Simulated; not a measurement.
# What PBE and CCSD(T) cost for C5H15InO

C5H15InO has 22 atoms, and is taken here as neutral and with spin multiplicity 1. A run at the CCSD(T)/def2-TZVPP level took 24 s, on one NVIDIA H100 GPU and 4 threads of an AMD EPYC 7R13 (Zen 3). Every run below took under a minute.

Neighbour distances: In–O 2.43 Å, In–C 2.18 Å, C–O 1.41 Å, C–H 1.10 to 1.11 Å. Single points, run with an electronic-structure code. Settings: def2-TZVPP; core potential. Hardware for each run: one NVIDIA H100 GPU and 4 threads of an AMD EPYC 7R13 (Zen 3).

| Method | Energy (hartree) | Dipole (D) | Wall time | Notes |
| --- | --- | --- | --- | --- |
| PBE-D4 | −464.64216 | 3.12 | 4.0 s | also forces |
| r²SCAN-D4 | −464.91093 | 3.17 | 3.2 s | also forces |
| B3LYP-D4 | −465.11463 | 3.24 | 3.6 s | also forces |
| PBE0-D4 | −464.68060 | 3.20 | 3.4 s | also forces |
| ωB97M-V | −464.79437 | 3.23 | 5.5 s | also forces |
| PBE-QIDH | −464.43126 | – | 4.5 s |  |
| MP2 | −463.67143 | – | 4.0 s |  |
| CCSD(T) | −463.79182 | – | 24 s |  |

No ratio to PBE-D4 is drawn for the higher levels, because of different settings or a GPU on a shared host.

Each time is the wall time of a single run on a shared host, where other jobs can slow it. Other jobs may have used the GPU too. The program was a development build of December 2026, and later builds may differ in speed. Unless noted, its times include a search for a lower state from other starts. Results belong to these settings; their convergence is not shown here.
